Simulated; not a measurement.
# C10H22NiO4: results and run times by method

C10H22NiO4 has 37 atoms, and is taken here as neutral and with spin multiplicity 3, which need not be its ground state. A run at the PBE0-D4/def2-TZVP level (611 basis functions) needed 6.0 s, on one NVIDIA H100 GPU and 2 threads of an AMD EPYC 7R13 (Zen 3), building on an earlier run.

Neighbour distances: Ni–O 1.84 to 2.17 Å, C–O 1.39 to 1.44 Å, C–C 1.53 to 1.54 Å, C–H 1.10 to 1.11 Å. Single points, run with an electronic-structure code. Settings: unrestricted; no search from other starts. Each one ran with one NVIDIA H100 GPU and 2 threads of an AMD EPYC 7R13 (Zen 3).

| Method | Basis | Energy (hartree) | Wall time | Notes |
| --- | --- | --- | --- | --- |
| PBE-D4 | def2-TZVP (611 functions) | −2202.75442 | 5.0 s | density fitting; started from an earlier run |
| revPBE-D4 | def2-TZVP (611 functions) | −2203.60285 | 4.4 s | density fitting; started from an earlier run |
| r²SCAN-D4 | def2-TZVP (611 functions) | −2203.43999 | 7.5 s | density fitting; started from an earlier run |
| HF | 6-31G (197 functions) | −2197.31543 | 3.3 s |  |
| BHLYP-D4 | def2-TZVP (611 functions) | −2203.40194 | 10 s | density fitting; started from an earlier run |
| PBE0-D4 | def2-TZVP (611 functions) | −2202.80283 | 6.0 s | density fitting; started from an earlier run |
| r²SCANh-D4 | def2-TZVP (611 functions) | −2203.38319 | 9.6 s | density fitting; started from an earlier run |

No ratio to PBE-D4/def2-TZVP is drawn for the higher levels, because of a start from an earlier run.

The PBE0-D4/def2-TZVP run was launched with `dft run in.yaml --threads 2 --pin off --events-out ev --progress --plain --max-ram 22528MiB --backend cuda --devices 0, --max-vram 18GiB`.

Each time is the wall time of a single run on a host shared with other jobs, which makes it rough. Other jobs may have used the GPU too. The times of the program are those of a development build of December 2026. The results hold for the settings shown, and need not be converged.
